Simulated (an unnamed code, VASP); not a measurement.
# What r²SCAN cost for Sr3Ti2O7

The system is a slab of composition Sr3Ti2O7. A relaxation of the atoms at the r²SCAN level (12 atoms, 8×8×1 k mesh) finished in 52 s in the unnamed code, on 4 threads of an Intel Xeon 6975P-C (Granite Rapids).

Starting cell: 12 atoms, edges of 3.908, 3.908 and 21.815 Å, angles of 90°. Relaxation of the atoms, computed with the unnamed code. Further output: fields on a grid. Settings: plane waves to 500 eV with PAW (an earlier set); an 8×8×1 k mesh; no spin polarisation. r²SCAN took 52 s on 4 threads of an Intel Xeon 6975P-C (Granite Rapids). Result: gap 2.37 eV.

Another structure of this composition, at the start: 12 atoms, edges of 3.860, 3.860 and 29.387 Å, angles of 90°. Relaxation of the atoms, computed with VASP 6.6.1. Settings: plane waves to 520 eV with PAW (O, Sr_sv, Ti_sv); a 9×9×1 k mesh; no spin polarisation; LDA. Result: gap 1.92 eV.

The r²SCAN run was launched with `dft run input.yaml --threads 4 --pin off --max-ram 10240MiB --backend cpu --events-out ev --progress --plain --runs-dir out`.

Times are wall-clock times, each measured once on a host shared with other jobs, which makes it rough. The unnamed code was a development build of December 2026, and later builds may differ in speed. Gaps lie between the cell's highest filled and lowest empty level on the k mesh. The results hold for the settings shown, and need not be converged.
